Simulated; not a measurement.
# Rb3Sb2Br9: results and run times by method

The system is a crystal of composition Rb3Sb2Br9. A run at the r²SCAN level (14 atoms, 4×4×3 k mesh) finished in 61 s, on 1 thread of an Arm Neoverse V2. Every run below took under five minutes.

Cell: 14 atoms, space group P-3m1, edges of 7.853, 7.853 and 9.705 Å, angles of 90°, 90° and 120°, 37.02 Å³ per atom. Single points with forces and stress, run with an electronic-structure code. Settings: no spin polarisation.
- PBE (plane waves to 420 eV with PAW; 3×3×2 mesh): 12 s on 1 thread of an Intel Xeon Platinum 8488C (Sapphire Rapids); gap 1.85 eV, pressure 0.9 GPa, largest force 0.124 eV/Å
- r²SCAN (plane waves to 500 eV with PAW; 4×4×3 mesh; also populations and field gradients): 61 s on 1 thread of an Arm Neoverse V2; gap 2.07 eV, pressure 0.0 GPa, largest force 0.028 eV/Å

No ratio is drawn from the two times, since the runs differ in hardware and settings.

The r²SCAN run was launched with `dft run input.yaml --threads 1 --pin off --max-ram 2560MiB --backend cpu --events-out ev --progress --plain --runs-dir out`.

Times are wall-clock times, each measured once on a host shared with other jobs, which makes it rough. The program was a development build of December 2026, and later builds may differ in speed. Gaps are read on the k mesh, which can miss the band edges. Results belong to these settings; their convergence is not shown here.
